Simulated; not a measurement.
# The cost of calculations on C2H6S2W

C2H6S2W has 11 atoms, and is taken here with a charge of −1 and with spin multiplicity 2. A run at the PBE0-D4/def2-TZVPD level (263 basis functions) took 20 s, on 4 threads of an Arm Neoverse V1. Every run below took under a minute.

Neighbour distances: W–S 2.14 Å, W–C 2.11 Å, C–H 1.10 to 1.11 Å. Single points, computed with an electronic-structure code. Settings: def2-TZVPD (263 functions); unrestricted; no search from other starts; core potential. Hardware for each run: 4 threads of an Arm Neoverse V1.

| Method | Energy (hartree) | Wall time | Notes |
| --- | --- | --- | --- |
| PBE-D4 | −943.13111 | 11 s | started from an earlier run |
| B97M-V | −943.32463 | 39 s | started from an earlier run |
| PBE0-D4 | −943.14699 | 20 s |  |

No ratio to PBE-D4 is drawn for B97M-V or PBE0-D4, because of different settings or a start from an earlier run. The highest filled level lies above zero in at least one run, where the extra charge is then held only by the finite basis.

The PBE0-D4 run was launched with `dft run in.yaml --threads 4 --pin off --events-out ev --progress --plain --max-ram 4787MiB`.

Each time is the wall time of a single run on a host shared with other jobs, which makes it rough. The times of the program are those of a development build of December 2026. Results belong to these settings; their convergence is not shown here.
